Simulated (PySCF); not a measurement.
Timings for C6H11NS: BP86 and PBE0

C6H11NS (SMILES C=CC(=S)N(C)CC) has 19 atoms, and is taken here as neutral and with spin multiplicity 1. An NMR calculation at the PBE0/pcSseg-1 level (198 basis functions) finished in 33 s in PySCF, on 1 thread of an Intel Xeon Platinum 8488C (Sapphire Rapids).

Neighbour distances: C–S 1.66 Å, C–N 1.34 to 1.45 Å, C–C 1.33 to 1.53 Å, C–H 1.08 to 1.09 Å. NMR calculation, computed with PySCF 2.14.0 (with in-house routines). Settings: pcSseg-1 (198 functions); density fitting; continuum solvent, tetrahydrofuran. PBE0 took 33 s on 1 thread of an Intel Xeon Platinum 8488C (Sapphire Rapids). Result: mean C shielding 87.7 ppm, mean H shielding 27.85 ppm, HOMO–LUMO gap 4.48 eV.

Another geometry was used too. Neighbour distances: C–S 1.66 Å, C–N 1.35 to 1.45 Å, C–C 1.33 to 1.53 Å, C–H 1.08 to 1.09 Å. NMR calculation, computed with PySCF 2.14.0 (with in-house routines). Settings: pcSseg-1 (198 functions); density fitting; continuum solvent, methanol. BP86 took 39 s on 1 thread of an Intel Xeon Platinum 8259CL (Cascade Lake). Result: mean C shielding 85.6 ppm, mean H shielding 27.72 ppm, HOMO–LUMO gap 2.44 eV.

Times are wall-clock times, each measured once on a shared host, where other jobs can slow it. The results hold for the settings shown, and need not be converged.
